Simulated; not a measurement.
# What PBE and CCSD(T) cost for CH5MgO

CH5MgO has 8 atoms, and is taken here with a charge of +1 and with spin multiplicity 1. A run at the CCSD(T)/def2-TZVPP level (164 basis functions) needed 20 s, on 2 threads of an Intel Xeon Platinum 8488C (Sapphire Rapids). Every run below took under a minute.

Neighbour distances include: Mg–O 1.96 Å, C–O 1.22 Å, Mg–H 1.66 Å, C–H 1.10 Å. No bond of normal length joins CH3MgO and H2, which come within 2.24 Å. Single points, run with an electronic-structure code. Settings: def2-TZVPP (164 functions). Hardware for each run: 2 threads of an Intel Xeon Platinum 8488C (Sapphire Rapids).

| Method | Energy (hartree) | Correlation energy (hartree) | HOMO–LUMO gap (eV) | Wall time | Notes |
| --- | --- | --- | --- | --- | --- |
| PBE-D4 | −315.90463 | – | – | 1.0 s |  |
| r²SCAN-D4 | −316.07788 | – | – | 1.8 s |  |
| B3LYP-D4 | −316.20710 | – | – | 1.4 s |  |
| PBE0-D4 | −315.92916 | – | 4.37 | 1.4 s |  |
| ωB97M-V | −316.10393 | – | – | 3.7 s |  |
| CCSD(T) | −315.69822 | −0.65767 | – | 20 s | 3 frozen orbitals |

At the same numerical settings on the same kind of machine, r²SCAN-D4 took about 1.8 times as long as PBE-D4, ωB97M-V about 3.7 times and CCSD(T) about 20 times.

The CCSD(T) run was launched with `dft run in.yaml --threads 2 --pin off --events-out ev --progress --plain --max-ram 4352MiB`.

Times are wall-clock times, each measured once on a shared host, where other jobs can slow it. The times of the program are those of a development build of December 2026. Unless noted, its times include a search for a lower state from other starts. Results belong to these settings; their convergence is not shown here.
